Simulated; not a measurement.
# Au3H3 at 4 levels of theory: results, times and hardware

Au3H3 has 6 atoms, and is taken here as neutral and with spin multiplicity 1. A run at the PBE-QIDH/def2-SVP level (111 basis functions) took 2.6 s, on 4 threads of an Arm Neoverse V2. Every run below took under ten seconds.

Neighbour distances: Au–Au 2.68 to 2.76 Å, Au–H 1.59 to 1.79 Å. Single points, run with an electronic-structure code. Settings: core potential. Hardware for each run: 4 threads of an Arm Neoverse V2.
- PBE-D4 (def2-TZVP, 138 functions; no search from other starts; started from an earlier run): 1.4 s; energy −409.14535 hartree, HOMO–LUMO gap 1.38 eV
- r²SCAN-D4 (def2-TZVP, 138 functions; no search from other starts; started from an earlier run): 3.0 s; energy −409.19336 hartree, HOMO–LUMO gap 1.55 eV
- PBE0-D4 (def2-TZVP, 138 functions; no search from other starts; started from an earlier run): 1.7 s; energy −408.99050 hartree, HOMO–LUMO gap 2.42 eV
- PBE-QIDH (def2-SVP, 111 functions; no frozen orbitals): 2.6 s; energy −408.31020 hartree

No ratio to PBE-D4/def2-TZVP is drawn for r²SCAN-D4/def2-TZVP, PBE0-D4/def2-TZVP or PBE-QIDH/def2-SVP, because of different settings or a start from an earlier run.

The PBE-QIDH/def2-SVP run was launched with `dft run in.yaml --threads 4 --pin off --events-out ev --progress --plain --max-ram 3916MiB`.

Each time is the wall time of a single run on a shared host, where other jobs can slow it. The program was a development build of December 2026, and later builds may differ in speed. Unless noted, its times include a search for a lower state from other starts. Results belong to these settings; their convergence is not shown here.
